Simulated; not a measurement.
# What ωB97X and PBE0 cost for C2H5F2GaO

C2H5F2GaO has 11 atoms, and is taken here with a charge of +1 and with spin multiplicity 2. A run at the PBE0/def2-SVPD level (187 basis functions) finished in 19 s, on 2 threads of an Intel Xeon 6975P-C (Granite Rapids).

Neighbour distances include: Ga–F 1.73 to 1.74 Å, Ga–O 1.75 Å, C–O 1.42 Å, C–C 1.51 Å. Single point with forces, run with an electronic-structure code. Settings: aug-cc-pVTZ (404 functions); unrestricted; density fitting. ωB97X took 1.9 min on 4 threads of an Arm Neoverse V1. Result: energy −2278.82962 hartree.

Another geometry was used too. Neighbour distances include: Ga–F 1.73 to 1.74 Å, Ga–O 1.76 Å, C–O 1.41 Å, C–C 1.51 Å. Single point, run with an electronic-structure code. Settings: def2-SVPD (187 functions); unrestricted. PBE0 took 19 s on 2 threads of an Intel Xeon 6975P-C (Granite Rapids). Result: energy −2277.57621 hartree.

The PBE0/def2-SVPD run was launched with `dft run input.yaml --threads 2 --pin off --max-ram 6090MiB --events-out events.jsonl --progress --plain --runs-dir runs`.

Each time is the wall time of a single run on a host shared with other jobs, which makes it rough. The program was a development build of December 2026, and later builds may differ in speed. Unless noted, its times include a search for a lower state from other starts. Results belong to these settings; their convergence is not shown here.
